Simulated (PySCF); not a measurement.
# C2H9NOSSi at 2 levels of theory: results, times and hardware

C2H9NOSSi (SMILES CO[SiH](N)SC) has 15 atoms, and is taken here as neutral and with spin multiplicity 1. A TDDFT calculation at the PBE0/def2-SVPD level (206 basis functions) needed 28 s in PySCF, on 1 thread of an Arm Neoverse V1. Every run below took under a minute.

Neighbour distances include: Si–S 2.14 Å, Si–O 1.62 Å, C–S 1.82 Å, Si–N 1.72 Å. TDDFT calculations with polarisability, computed with PySCF 2.14.0 (with in-house routines). Settings: def2-SVPD (206 functions); density fitting. Hardware for each run: 1 thread of an Arm Neoverse V1.
- PBE (6 singlets): 34 s; lowest singlet excitation 4.91 eV, HOMO–LUMO gap 4.83 eV
- PBE0 (6 singlets and 2 triplets): 28 s; lowest singlet excitation 5.46 eV, HOMO–LUMO gap 6.84 eV

No ratio is drawn from the two times, since the runs differ in settings.

Times are wall-clock times, each measured once on a shared host, where other jobs can slow it. The results hold for the settings shown, and need not be converged.
